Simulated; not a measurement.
# What HF and r²SCAN cost for CH3AlClMg

CH3AlClMg has 7 atoms, and is taken here with a charge of −1 and with spin multiplicity 1. A run at the r²SCAN-D4/def2-SVPD level (116 basis functions) needed 2.0 s, on 2 threads of an Arm Neoverse V2.

Neighbour distances: Al–Cl 2.15 Å, Mg–Al 2.55 Å, Al–C 1.90 Å, C–H 1.11 Å. No bond of normal length joins CH2AlClMg and H, which come within 2.28 Å. Single points, computed with an electronic-structure code. Each run used 2 threads of an Arm Neoverse V2.

| Method | Basis | Energy (hartree) | Wall time | Notes |
| --- | --- | --- | --- | --- |
| r²SCAN-D4 | def2-SVPD (116 functions) | −942.20460 | 2.0 s | no search from other starts |
| HF | STO-3G (35 functions) | −929.52201 | 0.10 s |  |

No cost ratio is given, since the runs differ in settings.

The r²SCAN-D4/def2-SVPD run was launched with `dft run input.yaml --threads 2 --pin off --max-ram 4350MiB --events-out events.jsonl --progress --plain --runs-dir runs`.

Times are wall-clock times, each measured once on a host shared with other jobs, which makes it rough. The program was a development build of December 2026, and later builds may differ in speed. Unless noted, its times include a search for a lower state from other starts. The results hold for the settings shown, and need not be converged.
